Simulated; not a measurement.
# How long does PBE-QIDH take for Al9N8H24?

Al9N8H24 has 41 atoms, and is taken here as neutral and with spin multiplicity 2. A run at the PBE-QIDH/def2-TZVP level (725 basis functions) finished in 18 s, on one NVIDIA H100 GPU and 2 threads of an AMD EPYC 7R13 (Zen 3), building on an earlier run.

Neighbour distances: Al–N 1.89 to 2.01 Å, Al–H 1.60 to 1.64 Å, N–H 1.03 to 1.04 Å. Single points, computed with an electronic-structure code. Settings: unrestricted; no search from other starts; density fitting. Each one ran with one NVIDIA H100 GPU and 2 threads of an AMD EPYC 7R13 (Zen 3).
- PBE-D4 (def2-TZVP, 725 functions; started from an earlier run): 16 s; energy −2633.52904 hartree
- B97M-V (6-31++G**, 486 functions): 49 s; energy −2634.40381 hartree
- PBE0-D4 (def2-TZVP, 725 functions): 15 s; energy −2633.76636 hartree
- PBE-QIDH (def2-TZVP, 725 functions; 53 frozen orbitals; started from an earlier run): 18 s; energy −2632.83560 hartree

No ratio to PBE-D4/def2-TZVP is drawn for B97M-V/6-31++G**, PBE0-D4/def2-TZVP or PBE-QIDH/def2-TZVP, because of different settings or a start from an earlier run.

The PBE-QIDH/def2-TZVP run was launched with `dft run in.yaml --threads 2 --pin off --events-out ev --progress --plain --max-ram 32768MiB --backend cuda --devices 0, --max-vram 18GiB`.

Times are wall-clock times, each measured once on a host shared with other jobs, which makes it rough. Other jobs may have used the GPU too. The program was a development build of December 2026, and later builds may differ in speed. The results hold for the settings shown, and need not be converged.
